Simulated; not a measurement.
# What PBE and PBE0 cost for GaH2Cl2

GaH2Cl2 has 5 atoms, and is taken here as neutral and with spin multiplicity 2. A geometry optimisation at the PBE0-D4/def2-SVP level (78 basis functions) needed 18 s, on 2 threads of an Arm Neoverse V1. Every run below took under a minute.

Neighbour distances at the start: Ga–Cl 2.14 Å, Ga–H 1.57 Å. No bond of normal length joins GaHCl2 and H, which come within 1.86 Å. Geometry optimisation, run with an electronic-structure code. Settings: def2-SVP (78 functions); unrestricted. PBE0-D4 took 18 s on 2 threads of an Arm Neoverse V1. Result: energy −2845.37318 hartree, dipole 1.75 D.

Neighbour distances at the start: Ga–Cl 2.16 Å, Ga–H 1.57 Å. No bond of normal length joins GaHCl2 and H, which come within 1.86 Å. Geometry optimisation, computed with an electronic-structure code. Settings: def2-SVP (78 functions); unrestricted. PBE took 25 s on 2 threads of an Arm Neoverse V1. Result: energy −2845.29144 hartree, dipole 1.52 D.

The PBE0-D4 run was launched with `dft run input.yaml --threads 2 --pin off --max-ram 3072MiB --backend cpu --events-out ev --progress --plain --runs-dir out`.

Each time is the wall time of a single run on a host shared with other jobs, which makes it rough. The times of the program are those of a development build of December 2026. Unless noted, its times include a search for a lower state from other starts. Results belong to these settings; their convergence is not shown here.
